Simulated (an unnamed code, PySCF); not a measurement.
# How long does ωB97X take for C4H11O?

C4H11O (SMILES CC(C)C[OH2+]) has 16 atoms, and is taken here with a charge of +1 and with spin multiplicity 1. A run at the ωB97X-D3(BJ)/def2-TZVP level (221 basis functions) needed 12 s in PySCF, on 1 thread of an Arm Neoverse V1.

Neighbour distances: C–O 1.48 Å, C–C 1.52 to 1.53 Å, O–H 0.98 to 0.99 Å, C–H 1.09 to 1.10 Å. Single points, run with the unnamed code. Each one ran with 2 threads of an Intel Xeon 6975P-C (Granite Rapids).
- r²SCAN-D4 (def2-SVP, 125 functions; no search from other starts): energy −233.66200 hartree
- HF (STO-3G, 36 functions): energy −229.68077 hartree

Another geometry was used too. Neighbour distances: C–O 1.52 Å, C–C 1.51 to 1.53 Å, O–H 0.98 Å, C–H 1.10 to 1.11 Å. Single point, computed with PySCF 2.14.0 (with in-house routines). Settings: def2-TZVP (221 functions); density fitting. ωB97X-D3(BJ) took 12 s on 1 thread of an Arm Neoverse V1. Result: energy −234.18267 hartree, HOMO–LUMO gap 13.30 eV.

The r²SCAN-D4/def2-SVP run was launched with `dft run input.yaml --threads 2 --pin off --max-ram 4350MiB --events-out events.jsonl --progress --plain --runs-dir runs`.

Times are wall-clock times, each measured once on a shared host, where other jobs can slow it. The unnamed code was a development build of December 2026. The results hold for the settings shown, and need not be converged.
